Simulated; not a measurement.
# CoPb31Se32: results and run times by method

The system is a supercell of composition CoPb31Se32 with a charge of +1 per cell. A run at the HSE06 level (64 atoms, 1×1×1 shifted k mesh) needed 62 s, on one NVIDIA GB200 GPU and 8 threads of an Arm Neoverse V2.

Cell: 64 atoms, edges of 12.200 Å, angles of 90°, 28.37 Å³ per atom. Single point with forces, populations and analysis of states, run with an electronic-structure code. Settings: plane waves to 420 eV with PAW; a 1×1×1 shifted k mesh; no spin polarisation; symmetry off. HSE06 took 62 s on one NVIDIA GB200 GPU and 8 threads of an Arm Neoverse V2. Result: gap 1.49 eV, largest force 0.414 eV/Å.

Starting cell: 64 atoms, edges of 12.200 Å, angles of 90°, 28.37 Å³ per atom. Its atoms' positions may differ from those above. Relaxation of the atoms, run with an electronic-structure code. Further output: populations. Settings: plane waves to 420 eV with PAW; a 1×1×1 shifted k mesh; no spin polarisation; symmetry off. PBEsol took 18 s on one NVIDIA GB200 GPU and 8 threads of an Arm Neoverse V2. Result: gap 0.66 eV.

The HSE06 run was launched with `dft run in.yaml --threads 8 --pin off --max-ram 118750MiB --runs-dir r --events-out ev --progress --plain --backend cuda --devices 0, --max-vram 170GiB`.

Each time is the wall time of a single run on a shared host, where other jobs can slow it. Other jobs may have used the GPU too. The program was a development build of December 2026, and later builds may differ in speed. Gaps lie between the cell's highest filled and lowest empty level on the k mesh. Results belong to these settings; their convergence is not shown here.
